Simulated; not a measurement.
# Timings for Mn3AlN: PBE and r²SCAN

The system is a crystal of composition Mn3AlN. A run at the r²SCAN level (10 atoms, 10×10×5 k mesh) finished in 1.9 min, on 1 thread of an Arm Neoverse V2.

Cell: 10 atoms, space group Pm-3m, edges of 5.331, 5.331 and 7.539 Å, angles of 45°, 45° and 60°, 10.71 Å³ per atom. Single points with forces, stress and populations, run with an electronic-structure code. Settings: a 10×10×5 k mesh; spin-polarised. Hardware for each run: 1 thread of an Arm Neoverse V2.

| Method | Basis | Gap (eV) | Pressure (GPa) | Wall time | Notes |
| --- | --- | --- | --- | --- | --- |
| PBE | PAW, 420 eV | none | 0.7 | 48 s | also fields on a grid |
| r²SCAN | PAW, 500 eV | none | 18.5 | 1.9 min |  |

No ratio is drawn from the two times, since the runs differ in settings.

The r²SCAN run was launched with `dft run input.yaml --threads 1 --pin off --max-ram 2560MiB --backend cpu --events-out ev --progress --plain --runs-dir out`.

Times are wall-clock times, each measured once on a host shared with other jobs, which makes it rough. The times of the program are those of a development build of December 2026. Some runs may not have reached the lowest state. Results belong to these settings; their convergence is not shown here.
